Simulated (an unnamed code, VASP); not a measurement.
# Timings for Mg2NCl: PBEsol and r²SCAN

The system is a crystal of composition Mg2NCl. A relaxation of cell and atoms at the r²SCAN+rVV10 level (8 atoms, 4×4×4 k mesh) took 84 s in the unnamed code, on 2 threads of an AMD EPYC 7R13 (Zen 3).

Starting cell: 8 atoms, space group Cmcm, edges of 5.857, 5.857 and 6.272 Å, angles of 90°, 90° and 109°, 25.42 Å³ per atom. Relaxation of cell and atoms, run with the unnamed code. Further output: fields on a grid. Settings: plane waves to 500 eV with PAW; a 4×4×4 k mesh; no spin polarisation. r²SCAN+rVV10 took 84 s on 2 threads of an AMD EPYC 7R13 (Zen 3). Result: relaxed volume 23.86 Å³/atom, gap 0.95 eV.

The cell is the same as at the start above. Single point with forces and stress, run with VASP 6.6.1. Settings: plane waves to 600 eV with PAW (Cl, Mg, N); a 4×4×4 k mesh; no spin polarisation; PBEsol. Result: gap 0.67 eV, pressure −0.1 GPa, largest force 0.023 eV/Å.

The r²SCAN+rVV10 run was launched with `dft run input.yaml --threads 2 --pin off --max-ram 20275MiB --backend cpu --events-out ev --progress --plain --runs-dir out`.

Each time is the wall time of a single run on a host shared with other jobs, which makes it rough. The times of the unnamed code are those of a development build of December 2026. Gaps are read on the k mesh, which can miss the band edges. Results belong to these settings; their convergence is not shown here.
